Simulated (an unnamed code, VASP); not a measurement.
What r²SCAN cost for SrGe2Se3

The system is a crystal of composition SrGe2Se3. A relaxation of cell and atoms at the r²SCAN+rVV10 level (6 atoms, 6×6×4 k mesh) finished in 73 min in VASP, with 1 MPI rank on an Intel Xeon (Emerald Rapids).

Starting cell: 6 atoms, space group P3m1, edges of 4.791, 4.791 and 8.961 Å, angles of 90°, 90° and 120°, 29.69 Å³ per atom. Relaxation of cell and atoms, run with VASP 6.6.1. Settings: plane waves to 550 eV with PAW (Ge_d, Se, Sr_sv); a 6×6×4 k mesh; no spin polarisation. r²SCAN+rVV10 took 73 min with 1 MPI rank on an Intel Xeon (Emerald Rapids). Result: relaxed volume 30.22 Å³/atom, gap 1.24 eV.

The time of r²SCAN+rVV10 includes a first relaxation with PBE, which took 16 min.

Starting cell: 6 atoms, space group P1, edges of 4.804, 4.833 and 9.031 Å, angles of 90.1°, 89.9° and 120°, 30.28 Å³ per atom. Relaxation of cell and atoms, computed with the unnamed code. Settings: plane waves to 420 eV with PAW; a 6×6×2 k mesh; no spin polarisation; PBEsol. Result: relaxed volume 24.55 Å³/atom, gap 0.84 eV.

Each step of the r²SCAN+rVV10 run was launched with:
    mpirun -np 1 vasp_std > vasp.out

Each time is the wall time of a single run on a host shared with other jobs, which makes it rough. Gaps are read on the k mesh, which can miss the band edges. Results belong to these settings; their convergence is not shown here.
